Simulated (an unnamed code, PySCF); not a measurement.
# How long does MP2 take for C2H5O2?

C2H5O2 (SMILES COC[O]) has 9 atoms, and is taken here as neutral and with spin multiplicity 2. A run at the MP2/6-311++G(2d,2p) level (158 basis functions) took 45 s in PySCF, on 1 thread of an Arm Neoverse V1.

Neighbour distances: C–O 1.27 to 1.41 Å, C–H 1.09 to 1.14 Å. Single points, computed with the unnamed code. Settings: unrestricted. Hardware for each run: 2 threads of an Arm Neoverse V1.

| Method | Basis | Energy (hartree) | Notes |
| --- | --- | --- | --- |
| r²SCAN-D4 | def2-SVP (81 functions) | −229.27856 | no search from other starts |
| HF | STO-3G (25 functions) | −225.34501 |  |

Another geometry was used too. Neighbour distances: C–O 1.27 to 1.42 Å, C–H 1.09 to 1.13 Å. Single point, computed with PySCF 2.14.0. Settings: 6-311++G(2d,2p) (158 functions); unrestricted. MP2 (4 frozen orbitals) took 45 s on 1 thread of an Arm Neoverse V1. Result: energy −229.07561 hartree, correlation energy −0.70611 hartree.

The MP2/6-311++G(2d,2p) run was launched with `OMP_NUM_THREADS=1 python input.py`.

Each time is the wall time of a single run on a shared host, where other jobs can slow it. The results hold for the settings shown, and need not be converged.
